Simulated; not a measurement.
# Timings for BN: PBE and r²SCAN

The system is a crystal of composition BN. A run at the r²SCAN level (6 atoms, 12×12×12 k mesh) finished in 21 s, on 1 thread of an Arm Neoverse V2, building on an earlier run. Every run below took under five minutes.

Cell: 6 atoms, space group R3m, edges of 6.487 Å, angles of 22.7°, 5.96 Å³ per atom. Single points, computed with an electronic-structure code. Settings: a 12×12×12 k mesh; no spin polarisation. Hardware for each run: 1 thread of an Arm Neoverse V2.
- PBE (plane waves to 420 eV with PAW; also forces, stress, bands on a path, DOS, Bader charges, populations and fields on a grid): 1.7 min; gap 5.53 eV, pressure 0.0 GPa
- r²SCAN (plane waves to 500 eV with PAW; started from an earlier run; also analysis of states): 21 s; gap 6.09 eV

No ratio is drawn from the two times, since the runs differ in settings.

The r²SCAN run was launched with `dft run input.yaml --threads 1 --pin off --max-ram 2560MiB --backend cpu --events-out ev --progress --plain --runs-dir out`.

Each time is the wall time of a single run on a shared host, where other jobs can slow it. The times of the program are those of a development build of December 2026. Gaps are read on the k mesh, which can miss the band edges. Results belong to these settings; their convergence is not shown here.
